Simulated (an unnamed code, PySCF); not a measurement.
# C4H7: results and run times by method

C4H7 (SMILES [CH2]C=CC) has 11 atoms, and is taken here as neutral and with spin multiplicity 2. A run at the CCSD(T)/def2-SVP level (91 basis functions) needed 34 s in the unnamed code, on 2 threads of an AMD EPYC (Zen 3).

Neighbour distances: C–C 1.39 to 1.49 Å, C–H 1.09 to 1.11 Å. Single points, computed with the unnamed code. Settings: unrestricted. Each run used 2 threads of an AMD EPYC (Zen 3).
- PBE0 (def2-TZVPD, 211 functions; also forces): 20 s; energy −156.43612 hartree, dipole 0.57 D
- MP2 (def2-TZVPP, 222 functions; 4 frozen orbitals): 12 s; energy −156.19522 hartree, correlation energy −0.62965 hartree
- CCSD(T) (def2-SVP, 91 functions; 4 frozen orbitals): 34 s; energy −155.98978 hartree, correlation energy −0.59330 hartree

No ratio to PBE0/def2-TZVPD is drawn for MP2/def2-TZVPP or CCSD(T)/def2-SVP, since the runs differ in settings. ⟨S²⟩ of the unrestricted determinant reaches 0.96, against 0.75 for a pure spin state.

Another geometry was used too. Neighbour distances: C–C 1.38 to 1.49 Å, C–H 1.09 to 1.10 Å. Single points, run with PySCF 2.14.0 (with in-house routines). Settings: def2-TZVP (166 functions); unrestricted; density fitting. Hardware for each run: 1 thread of an Arm Neoverse V1.
- BLYP-D3(BJ): energy −156.56504 hartree, dipole 0.61 D
- r²SCAN-D3(BJ): energy −156.53798 hartree, dipole 0.56 D
- M06-2X: energy −156.54646 hartree, dipole 0.56 D

On like hardware and at like settings, M06-2X took about as long as r²SCAN-D3(BJ).

The CCSD(T)/def2-SVP run was launched with `dft run input.yaml --threads 2 --pin off --max-ram 4350MiB --events-out events.jsonl --progress --plain --runs-dir runs`.

Each time is the wall time of a single run on a host shared with other jobs, which makes it rough. The unnamed code was a development build of December 2026, and later builds may differ in speed. Unless noted, its times include a search for a lower state from other starts. The results hold for the settings shown, and need not be converged.
